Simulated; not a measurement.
Cd3Cl4: results and run times by method

Cd3Cl4 has 7 atoms, and is taken here with a charge of +1 and with spin multiplicity 2. A run at the RPA@PBE/def2-TZVP level (268 basis functions) finished in 47 s, on 4 threads of an AMD EPYC 7R43 (Zen 3), building on an earlier run. Every run below took under a minute.

Neighbour distances: Cd–Cl 2.29 to 2.82 Å. Single points, run with an electronic-structure code. Settings: unrestricted; no search from other starts. Each run used 4 threads of an AMD EPYC 7R43 (Zen 3).

Method     Basis                      Energy (hartree)  Correlation energy (hartree)  Wall time  Notes
LDA        def2-TZVP (268 functions)  −2337.29191       –                             7.5 s      core potential; started from an earlier run
PBE-D4     def2-TZVP (268 functions)  −2343.38129       –                             13 s       core potential; started from an earlier run; also forces
r²SCAN-D4  def2-TZVP (268 functions)  −2344.17494       –                             26 s       core potential; started from an earlier run
HF         STO-3G (117 functions)     −18053.45834      –                             8.0 s
HSE06-D4   def2-TZVP (268 functions)  −2343.46938       –                             25 s       core potential; started from an earlier run
PBE0-D4    def2-TZVP (268 functions)  −2343.50281       –                             31 s       core potential; started from an earlier run
MP2        def2-TZVP (268 functions)  −2340.86870       −2.19711                      39 s       20 frozen orbitals; core potential; started from an earlier run
RPA@PBE    def2-TZVP (268 functions)  −2341.66421       −3.12451                      47 s       20 frozen orbitals; core potential; started from an earlier run

No ratio to PBE-D4/def2-TZVP is drawn for the higher levels, since the runs differ in settings.

The RPA@PBE/def2-TZVP run was launched with:
    dft run in.yaml --threads 4 --pin off --events-out ev --progress --plain --max-ram 4787MiB

Times are wall-clock times, each measured once on a host shared with other jobs, which makes it rough. The times of the program are those of a development build of December 2026. The results hold for the settings shown, and need not be converged.
